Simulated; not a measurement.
# Timings for Zn97O96: PBEsol and HSE06

The system is a supercell of composition Zn97O96 with a charge of +2 per cell. A run at the HSE06 level (193 atoms, 1×1×1 shifted k mesh) took 4.0 min, on one NVIDIA GB200 GPU and 8 threads of an Arm Neoverse V2. Every run below took under five minutes.

Cell: 193 atoms, edges of 12.920, 16.783 and 10.429 Å, angles of 90°, 11.72 Å³ per atom. Single point with forces, populations and analysis of states, run with an electronic-structure code. Settings: plane waves to 420 eV with PAW; a 1×1×1 shifted k mesh; no spin polarisation; symmetry off. HSE06 took 4.0 min on one NVIDIA GB200 GPU and 8 threads of an Arm Neoverse V2. Result: gap 3.02 eV, largest force 0.205 eV/Å.

Starting cell: 193 atoms, edges of 12.920, 16.783 and 10.429 Å, angles of 90°, 11.72 Å³ per atom. Its atoms' positions may differ from those above. Relaxation of the atoms, run with an electronic-structure code. Further output: populations. Settings: plane waves to 420 eV with PAW; a 1×1×1 shifted k mesh; no spin polarisation; symmetry off. PBEsol took 12 s on one NVIDIA GB200 GPU and 8 threads of an Arm Neoverse V2. Result: gap 1.38 eV.

The HSE06 run was launched with `dft run in.yaml --threads 8 --pin off --max-ram 118750MiB --runs-dir r --events-out ev --progress --plain --backend cuda --devices 0, --max-vram 170GiB`.

Each time is the wall time of a single run on a host shared with other jobs, which makes it rough. Other jobs may have used the GPU too. The times of the program are those of a development build of December 2026. Gaps lie between the cell's highest filled and lowest empty level on the k mesh. Results belong to these settings; their convergence is not shown here.
